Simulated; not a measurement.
# The cost of calculations on CH4B2O

CH4B2O has 8 atoms, and is taken here with a charge of +1 and with spin multiplicity 2. A run at the CCSD(T)/def2-TZVPP level (180 basis functions) took 57 s, on 2 threads of an Arm Neoverse V1. Every run below took under a minute.

Neighbour distances include: B–O 1.39 Å, B–C 1.57 Å, B–B 1.88 Å, C–H 1.09 to 1.10 Å. Single points, run with an electronic-structure code. Settings: unrestricted. Hardware for each run: 2 threads of an Arm Neoverse V1.

| Method | Basis | Energy (hartree) | Correlation energy (hartree) | Wall time | Notes |
| --- | --- | --- | --- | --- | --- |
| PBE-D4 | def2-TZVPP (180 functions) | −164.95002 | – | 7.5 s |  |
| r²SCAN-D4 | def2-TZVPP (180 functions) | −165.07188 | – | 13 s |  |
| B3LYP-D4 | def2-TZVPP (180 functions) | −165.17910 | – | 4.7 s |  |
| PBE0-D4 | def2-TZVPP (180 functions) | −164.96295 | – | 4.3 s |  |
| ωB97M-V | def2-TZVPP (180 functions) | −165.09115 | – | 14 s |  |
| B2PLYP | def2-TZVPP (180 functions) | −165.02163 | – | 6.0 s | 4 frozen orbitals |
| MP2 | def2-QZVPP (348 functions) | −164.78913 | −0.59359 | 51 s | 4 frozen orbitals |
| CCSD(T) | def2-TZVPP (180 functions) | −164.79812 | −0.61053 | 57 s | 4 frozen orbitals |

No ratio to PBE-D4/def2-TZVPP is drawn for the higher levels, because of different settings or searches for a lower state.

The CCSD(T)/def2-TZVPP run was launched with `dft run in.yaml --threads 2 --pin off --events-out ev --progress --plain --max-ram 4352MiB`.

Times are wall-clock times, each measured once on a shared host, where other jobs can slow it. The times of the program are those of a development build of December 2026. Unless noted, its times include a search for a lower state from other starts. The results hold for the settings shown, and need not be converged.
